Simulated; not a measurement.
# What PBE and PBE0 cost for AsTe3

AsTe3 has 4 atoms, and is taken here with a charge of +1 and with spin multiplicity 3, which need not be its ground state. A run at the PBE0-D4/def2-TZVP level (198 basis functions) needed 16 s, on 4 threads of an Intel Xeon Platinum 8259CL (Cascade Lake).

Neighbour distances: Te–Te 2.73 Å, As–Te 2.51 to 2.72 Å. Single points, run with an electronic-structure code. Settings: def2-TZVP (198 functions); unrestricted; no search from other starts; core potential. Hardware for each run: 4 threads of an Intel Xeon Platinum 8259CL (Cascade Lake).

| Method | Energy (hartree) | Wall time | Notes |
| --- | --- | --- | --- |
| PBE-D4 | −3039.43334 | 4.2 s | started from an earlier run |
| r²SCAN-D4 | −3040.07146 | 12 s | started from an earlier run |
| PBE0-D4 | −3039.53043 | 16 s |  |

No ratio to PBE-D4 is drawn for r²SCAN-D4 or PBE0-D4, because of different settings or a start from an earlier run.

The PBE0-D4 run was launched with `dft run in.yaml --threads 4 --pin off --events-out ev --progress --plain --max-ram 4787MiB`.

Times are wall-clock times, each measured once on a shared host, where other jobs can slow it. The program was a development build of December 2026, and later builds may differ in speed. Results belong to these settings; their convergence is not shown here.
